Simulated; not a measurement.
# CH5FSiZn at 8 levels of theory: results, times and hardware

CH5FSiZn (SMILES [F][Zn][CH2][SiH3]) has 9 atoms, and is taken here as neutral and with spin multiplicity 1. A run at the CCSD(T)/def2-TZVPP level (238 basis functions) needed 1.7 min, on 4 threads of an Arm Neoverse V2. Every run below took under five minutes.

Neighbour distances include: Zn–F 1.75 Å, Zn–C 1.91 Å, Si–C 1.87 Å, Si–H 1.49 Å. Single points, computed with an electronic-structure code. Each one ran with 4 threads of an Arm Neoverse V2.

| Method | Basis | Energy (hartree) | Correlation energy (hartree) | HOMO–LUMO gap (eV) | Dipole (D) | Wall time | Notes |
| --- | --- | --- | --- | --- | --- | --- | --- |
| PBE-D4 | def2-TZVPP (238 functions) | −2209.38093 | – | 5.79 | 2.51 | 2.0 s | also forces |
| r²SCAN-D4 | def2-TZVPP (238 functions) | −2209.84384 | – | 6.35 | 2.56 | 3.8 s | also forces |
| B3LYP-D4 | def2-TZVPP (238 functions) | −2210.03828 | – | 7.29 | 2.63 | 4.1 s | also forces |
| PBE0-D4 | def2-TZVPP (238 functions) | −2209.43432 | – | 7.78 | – | 2.5 s |  |
| ωB97X-V | def2-TZVPP (238 functions) | −2209.69057 | – | 11.97 | – | 6.5 s |  |
| B2PLYP | def2-TZVPP (238 functions) | −2209.45700 | – | – | – | 4.2 s | 16 frozen orbitals |
| MP2 | def2-QZVPP (434 functions) | −2208.26390 | −1.15121 | – | – | 14 s | 16 frozen orbitals |
| CCSD(T) | def2-TZVPP (238 functions) | −2208.14068 | −1.08669 | – | – | 1.7 min | 16 frozen orbitals |

On like hardware and at like settings, r²SCAN-D4/def2-TZVPP took about 1.9 times as long as PBE-D4/def2-TZVPP, and B3LYP-D4/def2-TZVPP about 2.0 times. No ratio to PBE-D4/def2-TZVPP is drawn for the other higher levels, since the runs differ in settings.

The CCSD(T)/def2-TZVPP run was launched with `dft run in.yaml --threads 4 --pin off --events-out ev --progress --plain --max-ram 10444MiB`.

Each time is the wall time of a single run on a host shared with other jobs, which makes it rough. The times of the program are those of a development build of December 2026. Unless noted, its times include a search for a lower state from other starts. Results belong to these settings; their convergence is not shown here.
